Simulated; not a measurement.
The cost of calculations on C3H4ClN

C3H4ClN has 9 atoms, and is taken here with a charge of +1 and with spin multiplicity 2. A run at the PBE-QIDH/aug-pcseg-2 level (326 basis functions) took 40 s, on 2 threads of an Arm Neoverse V2. Every run below took under a minute.

Neighbour distances: C–Cl 1.73 Å, C–N 1.21 to 1.45 Å, C–C 1.31 Å, C–H 1.08 to 1.09 Å. Single points, run with an electronic-structure code. Settings: unrestricted. Each run used 2 threads of an Arm Neoverse V2.

Method    Basis                        Energy (hartree)  Wall time  Notes
ωB97      6-31G (57 functions)         −631.15168        4.3 s      also forces
PBE-QIDH  aug-pcseg-2 (326 functions)  −630.89316        40 s       9 frozen orbitals

No ratio is drawn from the two times, since the runs differ in settings.

The PBE-QIDH/aug-pcseg-2 run was launched with:
    dft run in.yaml --threads 2 --pin off --events-out ev --progress --plain --max-ram 4352MiB

Times are wall-clock times, each measured once on a host shared with other jobs, which makes it rough. The times of the program are those of a development build of December 2026. Unless noted, its times include a search for a lower state from other starts. Results belong to these settings; their convergence is not shown here.
